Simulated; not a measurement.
# How long does r²SCAN take for Lu2Pt?

The system is a crystal of composition Lu2Pt. A run at the r²SCAN level (3 atoms, 12×12×12 k mesh) took 44 s, on 1 thread of an Intel Xeon 6975P-C (Granite Rapids). Every run below took under a minute.

Cell: 3 atoms, space group Fm-3m, edges of 4.771 Å, angles of 60°, 25.60 Å³ per atom. Single points with forces and stress, run with an electronic-structure code. Settings: no spin polarisation. Each run used 1 thread of an Intel Xeon 6975P-C (Granite Rapids).
- PBE (plane waves to 420 eV with PAW; 4×4×4 mesh): 1.2 s; no gap, pressure 0.4 GPa
- r²SCAN (plane waves to 500 eV with PAW; 12×12×12 mesh; also bands on a path, DOS, Bader charges, populations and fields on a grid): 44 s; no gap, pressure −2.0 GPa

No ratio is drawn from the two times, since the runs differ in settings.

The r²SCAN run was launched with `dft run input.yaml --threads 1 --pin off --max-ram 3072MiB --backend cpu --events-out ev --progress --plain --runs-dir out`.

Each time is the wall time of a single run on a host shared with other jobs, which makes it rough. The program was a development build of December 2026, and later builds may differ in speed. Results belong to these settings; their convergence is not shown here.
